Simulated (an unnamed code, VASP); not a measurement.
# Timings for TaPbN3: r²SCAN

The system is a crystal of composition TaPbN3. A relaxation of cell and atoms at the r²SCAN+rVV10 level (10 atoms, 6×6×6 k mesh) finished in 47 min in VASP, with 1 MPI rank on an Intel Xeon (Emerald Rapids).

Starting cell: 10 atoms, space group Pm-3m, edges of 5.777 Å, angles of 60°, 13.63 Å³ per atom. Relaxation of cell and atoms, run with VASP 6.6.1. Settings: plane waves to 660 eV with PAW (N, Pb_d, Ta_pv); a 6×6×6 k mesh; no spin polarisation. r²SCAN+rVV10 took 47 min with 1 MPI rank on an Intel Xeon (Emerald Rapids). Result: relaxed volume 13.76 Å³/atom, no gap.

The time of r²SCAN+rVV10 includes a first relaxation with PBE, which took 16 min.

Starting cell: 10 atoms, space group Fm-3m, edges of 6.053 Å, angles of 60°, 15.68 Å³ per atom. Relaxation of cell and atoms, run with the unnamed code. Settings: plane waves to 420 eV with PAW; a 4×4×4 k mesh; no spin polarisation; PBEsol. Result: relaxed volume 13.63 Å³/atom, no gap.

Each step of the r²SCAN+rVV10 run was launched with `mpirun -np 1 vasp_std > vasp.out`.

Each time is the wall time of a single run on a host shared with other jobs, which makes it rough. Results belong to these settings; their convergence is not shown here.
